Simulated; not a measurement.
# Timings for BGeSiH2Br: HF and r²SCAN

BGeSiH2Br (SMILES [Ge]=[SiH]BBr) has 6 atoms, and is taken here as neutral and with spin multiplicity 3, which need not be its ground state. A run at the r²SCAN-D4/def2-SVP level (106 basis functions) finished in 3.0 s, on 2 threads of an Intel Xeon Platinum 8375C (Ice Lake). Every run below took under ten seconds.

Neighbour distances include: Ge–Si 2.28 Å, B–Br 1.91 Å, B–Si 1.93 Å, Si–H 1.49 Å. Single points, computed with an electronic-structure code. Settings: unrestricted. Each run used 2 threads of an Intel Xeon Platinum 8375C (Ice Lake).

| Method | Basis | Energy (hartree) | Wall time | Notes |
| --- | --- | --- | --- | --- |
| r²SCAN-D4 | def2-SVP (106 functions) | −4965.90587 | 3.0 s | no search from other starts |
| HF | STO-3G (52 functions) | −4907.46313 | 2.7 s |  |

No cost ratio is given, since the runs differ in settings.

The r²SCAN-D4/def2-SVP run was launched with `dft run input.yaml --threads 2 --pin off --max-ram 4350MiB --events-out events.jsonl --progress --plain --runs-dir runs`.

Each time is the wall time of a single run on a host shared with other jobs, which makes it rough. The program was a development build of December 2026, and later builds may differ in speed. Unless noted, its times include a search for a lower state from other starts. Results belong to these settings; their convergence is not shown here.
